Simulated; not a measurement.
# Timings for C3H5F3SSi: HF and r²SCAN

C3H5F3SSi (SMILES FC(F)(F)C=CS[SiH3]) has 13 atoms, and is taken here as neutral and with spin multiplicity 1. A run at the r²SCAN-D4/def2-SVP level (145 basis functions) took 1.6 s, on 4 threads of an Arm Neoverse V2. Every run below took under ten seconds.

Neighbour distances include: Si–S 2.17 Å, C–S 1.74 Å, C–F 1.34 to 1.35 Å, C–C 1.33 to 1.49 Å. Single points, computed with an electronic-structure code. Each one ran with 4 threads of an Arm Neoverse V2.
- r²SCAN-D4 (def2-SVP, 145 functions; no search from other starts): 1.6 s; energy −1103.76646 hartree
- HF (STO-3G, 53 functions): 0.18 s; energy −1088.01718 hartree

No cost ratio is given, since the runs differ in settings.

The r²SCAN-D4/def2-SVP run was launched with `dft run input.yaml --threads 4 --pin off --max-ram 7830MiB --events-out events.jsonl --progress --plain --runs-dir runs`.

Each time is the wall time of a single run on a host shared with other jobs, which makes it rough. The program was a development build of December 2026, and later builds may differ in speed. Unless noted, its times include a search for a lower state from other starts. Results belong to these settings; their convergence is not shown here.
